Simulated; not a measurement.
Timings for C4H7FO2: HF and r²SCAN

C4H7FO2 (SMILES O=CCC(F)CO) has 14 atoms, and is taken here as neutral and with spin multiplicity 1. A run at the r²SCAN-D4/def2-SVP level (133 basis functions) finished in 1.9 s, on 4 threads of an Arm Neoverse V1. Every run below took under ten seconds.

Neighbour distances include: C–F 1.38 Å, C–O 1.20 to 1.40 Å, C–C 1.50 to 1.54 Å, O–H 0.97 Å. Single points, computed with an electronic-structure code. Hardware for each run: 4 threads of an Arm Neoverse V1.

Method     Basis                     Energy (hartree)  Wall time  Notes
r²SCAN-D4  def2-SVP (133 functions)  −406.38739        1.9 s      no search from other starts
HF         STO-3G (42 functions)     −399.37598        0.18 s

No ratio is drawn from the two times, since the runs differ in settings.

The r²SCAN-D4/def2-SVP run was launched with:
    dft run input.yaml --threads 4 --pin off --max-ram 7830MiB --events-out events.jsonl --progress --plain --runs-dir runs

Each time is the wall time of a single run on a shared host, where other jobs can slow it. The times of the program are those of a development build of December 2026. Unless noted, its times include a search for a lower state from other starts. The results hold for the settings shown, and need not be converged.
